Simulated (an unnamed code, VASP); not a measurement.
# How long does r²SCAN take for Hg2AsP3?

The system is a crystal of composition Hg2AsP3. A relaxation of cell and atoms at the r²SCAN+rVV10 level (6 atoms, 6×6×2 k mesh) took 19 min in VASP, with 1 MPI rank on an Intel Xeon.

Starting cell: 6 atoms, space group P-4m2, edges of 3.461, 3.461 and 10.138 Å, angles of 90°, 20.24 Å³ per atom. Relaxation of cell and atoms, computed with VASP 6.6.1. Settings: plane waves to 550 eV with PAW (As, Hg, P); a 6×6×2 k mesh; no spin polarisation. r²SCAN+rVV10 took 19 min with 1 MPI rank on an Intel Xeon. Result: relaxed volume 20.63 Å³/atom, no gap.

The time of r²SCAN+rVV10 includes a first relaxation with PBE, which took 4.3 min.

Starting cell: 6 atoms, space group P-4m2, edges of 4.331, 4.331 and 9.500 Å, angles of 90°, 29.69 Å³ per atom. Relaxation of cell and atoms, run with the unnamed code. Settings: plane waves to 420 eV with PAW; a 6×6×2 k mesh; no spin polarisation; PBEsol. Result: relaxed volume 20.24 Å³/atom, no gap.

Each step of the r²SCAN+rVV10 run was launched with `mpirun -np 1 vasp_std > vasp.out`.

Times are wall-clock times, each measured once on a host shared with other jobs, which makes it rough. Results belong to these settings; their convergence is not shown here.
